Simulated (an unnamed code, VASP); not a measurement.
The cost of calculations on Mg2SnS4

The system is a periodic cell of composition Mg2SnS4. A run at the r²SCAN level (28 atoms, 3×4×5 k mesh) needed 7.9 min in the unnamed code, on 1 thread of an Intel Xeon at 2.5 GHz (Skylake/Cascade Lake).

Cell: 28 atoms, space group Pnma, edges of 13.000, 7.541 and 6.242 Å, angles of 90°, 21.86 Å³ per atom. Single points with forces, stress, populations and field gradients, computed with the unnamed code. Settings: a 3×4×5 k mesh; no spin polarisation. Hardware for each run: 1 thread of an Intel Xeon at 2.5 GHz (Skylake/Cascade Lake).

Method  Basis        Gap (eV)  Pressure (GPa)  Largest force (eV/Å)  Wall time
PBE     PAW, 420 eV  2.20      1.6             0.297                 4.7 min
r²SCAN  PAW, 500 eV  2.68      0.1             0.058                 7.9 min

No ratio is drawn from the two times, since the runs differ in settings.

The cell is the same as above. Single point with forces, stress and field gradients, run with VASP 6.6.1. Settings: plane waves to 580 eV with PAW (Mg, S, Sn_d); a 3×4×5 k mesh; no spin polarisation. r²SCAN result: gap 2.70 eV, pressure −0.2 GPa, largest force 0.068 eV/Å.

The r²SCAN (unnamed code) run was launched with:
    dft run input.yaml --threads 1 --pin off --max-ram 3072MiB --backend cpu --events-out ev --progress --plain --runs-dir out

Each time is the wall time of a single run on a host shared with other jobs, which makes it rough. The unnamed code was a development build of December 2026, and later builds may differ in speed. Gaps are read on the k mesh, which can miss the band edges. The results hold for the settings shown, and need not be converged.
